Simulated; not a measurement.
How long does PBE0 take for MgNO2Br?

MgNO2Br has 5 atoms, and is taken here as neutral and with spin multiplicity 3, which need not be its ground state. A run at the PBE0/def2-TZVPD level (209 basis functions) finished in 16 s, on 2 threads of an Arm Neoverse V2.

Neighbour distances: Mg–Br 2.33 Å, Mg–O 2.06 Å, Mg–N 2.47 Å, N–O 1.27 Å. Single point, computed with an electronic-structure code. Settings: def2-TZVPD (209 functions); unrestricted. PBE0 took 16 s on 2 threads of an Arm Neoverse V2. Result: energy −2978.86075 hartree.

Another geometry was used too. Neighbour distances: Mg–Br 2.33 Å, Mg–O 1.94 Å, Mg–N 2.27 Å, N–O 1.23 Å. Single point, computed with an electronic-structure code. Settings: def2-SVP (92 functions); unrestricted; no search from other starts. r²SCAN-D4 took 2.5 s on 2 threads of an Arm Neoverse V2. Result: energy −2978.72161 hartree.

The PBE0/def2-TZVPD run was launched with:
    dft run input.yaml --threads 2 --pin off --max-ram 4350MiB --events-out events.jsonl --progress --plain --runs-dir runs

Each time is the wall time of a single run on a shared host, where other jobs can slow it. The times of the program are those of a development build of December 2026. Unless noted, its times include a search for a lower state from other starts. The results hold for the settings shown, and need not be converged.
